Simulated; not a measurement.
How long does CCSD(T) take for C2H7AlOS?

C2H7AlOS has 12 atoms, and is taken here as neutral and with spin multiplicity 1. A run at the CCSD(T)/def2-TZVPP level (275 basis functions) took 3.0 min, on 4 threads of an Arm Neoverse V1.

Neighbour distances include: Al–S 2.27 Å, C–S 1.80 Å, Al–O 2.02 Å, Al–C 1.95 Å. Single points, run with an electronic-structure code. Each run used 4 threads of an Arm Neoverse V1.

Method     Basis                       Energy (hartree)  Correlation energy (hartree)  HOMO–LUMO gap (eV)  Dipole (D)  Wall time  Notes
PBE-D4     def2-TZVPP (275 functions)  −795.90419        –                             4.25                3.13        3.0 s      also forces
r²SCAN-D4  def2-TZVPP (275 functions)  −796.26138        –                             4.98                3.23        6.0 s      also forces
PBE0-D4    def2-TZVPP (275 functions)  −795.97430        –                             6.32                –           3.7 s
ωB97M-V    def2-TZVPP (275 functions)  −796.29114        –                             10.08               3.16        14 s       also forces
ωB97X-V    def2-TZVPP (275 functions)  −796.25245        –                             10.62               –           9.5 s
B2PLYP     def2-TZVPP (275 functions)  −796.02817        –                             –                   –           6.5 s      13 frozen orbitals
MP2        def2-QZVPP (521 functions)  −795.19028        −0.91611                      –                   –           27 s       13 frozen orbitals
CCSD(T)    def2-TZVPP (275 functions)  −795.18705        −0.93845                      –                   –           3.0 min    13 frozen orbitals

On like hardware and at like settings, r²SCAN-D4/def2-TZVPP took about 2.0 times as long as PBE-D4/def2-TZVPP, and ωB97M-V/def2-TZVPP about 4.5 times. No ratio to PBE-D4/def2-TZVPP is drawn for the other higher levels, since the runs differ in settings.

The CCSD(T)/def2-TZVPP run was launched with:
    dft run in.yaml --threads 4 --pin off --events-out ev --progress --plain --max-ram 10444MiB

Each time is the wall time of a single run on a host shared with other jobs, which makes it rough. The times of the program are those of a development build of December 2026. Unless noted, its times include a search for a lower state from other starts. The results hold for the settings shown, and need not be converged.
